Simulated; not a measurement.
# How long does CCSD(T) take for C5H9B?

C5H9B has 15 atoms, and is taken here as neutral and with spin multiplicity 1. A run at the CCSD(T)/def2-SVP level (129 basis functions) finished in 53 s, on 2 threads of an AMD EPYC (Zen 3). Every run below took under a minute.

Neighbour distances: C–C 1.27 to 1.52 Å, B–C 1.70 to 1.79 Å, C–H 1.08 to 1.10 Å, B–H 1.21 Å. Single points, run with an electronic-structure code. Each run used 2 threads of an AMD EPYC (Zen 3).
- MP2 (def2-TZVPP, 312 functions; 6 frozen orbitals): 24 s; energy −220.18718 hartree, correlation energy −0.95209 hartree
- CCSD(T) (def2-SVP, 129 functions; 6 frozen orbitals): 53 s; energy −219.87779 hartree, correlation energy −0.88058 hartree

No ratio is drawn from the two times, since the runs differ in settings.

The CCSD(T)/def2-SVP run was launched with `dft run input.yaml --threads 2 --pin off --max-ram 5220MiB --events-out events.jsonl --progress --plain --runs-dir runs`.

Times are wall-clock times, each measured once on a shared host, where other jobs can slow it. The program was a development build of December 2026, and later builds may differ in speed. Unless noted, its times include a search for a lower state from other starts. The results hold for the settings shown, and need not be converged.
